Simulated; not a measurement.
# Timings for C3H5FTe: PBE, CCSD(T) and more

C3H5FTe (SMILES C=C(F)[Te]C) has 10 atoms, and is taken here as neutral and with spin multiplicity 1. A run at the CCSD(T)/def2-TZVPP level (244 basis functions) finished in 4.4 min, on 4 threads of an Arm Neoverse V1. Every run below took under five minutes.

Neighbour distances: C–Te 2.10 to 2.14 Å, C–F 1.34 Å, C–C 1.32 Å, C–H 1.08 to 1.09 Å. Single points, computed with an electronic-structure code. Settings: core potential. Hardware for each run: 4 threads of an Arm Neoverse V1.

| Method | Basis | Energy (hartree) | Correlation energy (hartree) | HOMO–LUMO gap (eV) | Dipole (D) | Wall time | Notes |
| --- | --- | --- | --- | --- | --- | --- | --- |
| PBE-D4 | def2-TZVPP (244 functions) | −484.99498 | – | 3.39 | 1.03 | 2.5 s | also forces |
| r²SCAN-D4 | def2-TZVPP (244 functions) | −485.23883 | – | 3.79 | 1.08 | 4.7 s | also forces |
| B3LYP-D4 | def2-TZVPP (244 functions) | −485.35377 | – | 4.82 | 1.11 | 4.6 s | also forces |
| PBE0-D4 | def2-TZVPP (244 functions) | −485.02195 | – | 5.25 | – | 3.0 s |  |
| ωB97X-V | def2-TZVPP (244 functions) | −485.16012 | – | 9.47 | – | 8.0 s |  |
| B2PLYP | def2-TZVPP (244 functions) | −484.90645 | – | – | – | 6.0 s | 8 frozen orbitals |
| MP2 | def2-QZVPP (460 functions) | −484.43827 | −1.42863 | – | – | 22 s | 8 frozen orbitals |
| CCSD(T) | def2-TZVPP (244 functions) | −484.25595 | −1.25802 | – | – | 4.4 min | 8 frozen orbitals |

With matching settings and hardware, r²SCAN-D4/def2-TZVPP took about 1.9 times as long as PBE-D4/def2-TZVPP, and B3LYP-D4/def2-TZVPP about 1.8 times. No ratio to PBE-D4/def2-TZVPP is drawn for the other higher levels, since the runs differ in settings.

The CCSD(T)/def2-TZVPP run was launched with `dft run in.yaml --threads 4 --pin off --events-out ev --progress --plain --max-ram 10444MiB`.

Each time is the wall time of a single run on a host shared with other jobs, which makes it rough. The program was a development build of December 2026, and later builds may differ in speed. Unless noted, its times include a search for a lower state from other starts. Results belong to these settings; their convergence is not shown here.
